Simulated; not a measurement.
# SiHSe: results and run times by method

SiHSe has 3 atoms, and is taken here with a charge of +1 and with spin multiplicity 5, which need not be its ground state. A run at the CCSD(T)/def2-TZVPP level (104 basis functions) needed 11 s, on one NVIDIA H100 GPU and 2 threads of an AMD EPYC 7R13 (Zen 3).

Neighbour distances: Si–Se 2.31 Å, Si–H 1.50 Å. Single points, run with an electronic-structure code.

| Method | Basis | Energy (hartree) | Correlation energy (hartree) | Wall time | Hardware | Notes |
| --- | --- | --- | --- | --- | --- | --- |
| LDA | cc-pVDZ (50 functions) | −2686.53554 | – | 7.5 s | 1 thread, AMD EPYC | unrestricted |
| PBE | cc-pVDZ (50 functions) | −2690.64062 | – | 12 s | 1 thread, AMD EPYC | unrestricted |
| r²SCAN | cc-pVDZ (50 functions) | −2691.11346 | – | 11 s | 1 thread, AMD EPYC | unrestricted; also forces |
| HF | cc-pVDZ (50 functions) | −2688.95277 | – | 2.7 s | 1 thread, AMD EPYC | unrestricted |
| B3LYP | cc-pVDZ (50 functions) | −2691.20089 | – | 6.5 s | 1 thread, AMD EPYC | unrestricted |
| BHLYP | cc-pVDZ (50 functions) | −2691.14495 | – | 6.5 s | 1 thread, AMD EPYC | unrestricted |
| PBE0 | def2-QZVPP (189 functions) | −2690.84444 | – | 11 s | 1 thread, Arm Neoverse V1 | unrestricted |
| B2PLYP | cc-pVDZ (50 functions) | −2690.60163 | – | 7.0 s | 1 thread, AMD EPYC | 19 frozen orbitals; unrestricted |
| MP2 | cc-pVDZ (50 functions) | −2689.07681 | −0.12404 | 7.0 s | 1 thread, AMD EPYC | 19 frozen orbitals; unrestricted; also forces |
| RPA@PBE | cc-pVDZ (50 functions) | −2689.19636 | −0.26686 | 16 s | 1 thread, AMD EPYC | 19 frozen orbitals; unrestricted |
| CCSD(T) | cc-pVDZ (50 functions) | −2689.11240 | −0.15962 | 17 s | 1 thread, AMD EPYC | 19 frozen orbitals; unrestricted; also forces |
| CCSD(T) | def2-TZVPP (104 functions) | −2689.19692 | −0.21135 | 11 s | 1 × NVIDIA H100 + 2 threads, AMD EPYC 7R13 (Zen 3) | 19 frozen orbitals; restricted open-shell |
| CCSDT(Q) | cc-pVDZ (50 functions) | −2689.11359 | −0.16081 | 47 s | 1 thread, AMD EPYC | 19 frozen orbitals; unrestricted |

No ratio to PBE/cc-pVDZ is drawn for the higher levels, because of different hardware or settings or searches for a lower state. CCSDT(Q)/cc-pVDZ lies 1.19 millihartree below CCSD(T)/cc-pVDZ. A busy host probably lengthened several of these runs.

The CCSD(T)/def2-TZVPP run was launched with `dft run in.yaml --threads 2 --pin off --events-out ev --progress --plain --max-ram 24576MiB --backend cuda --devices 0, --max-vram 18GiB`.

Times are wall-clock times, each measured once on a shared host, where other jobs can slow it. Other jobs may have used the GPU too. The times of the program are those of a development build of December 2026. Unless noted, its times include a search for a lower state from other starts. Results belong to these settings; their convergence is not shown here.
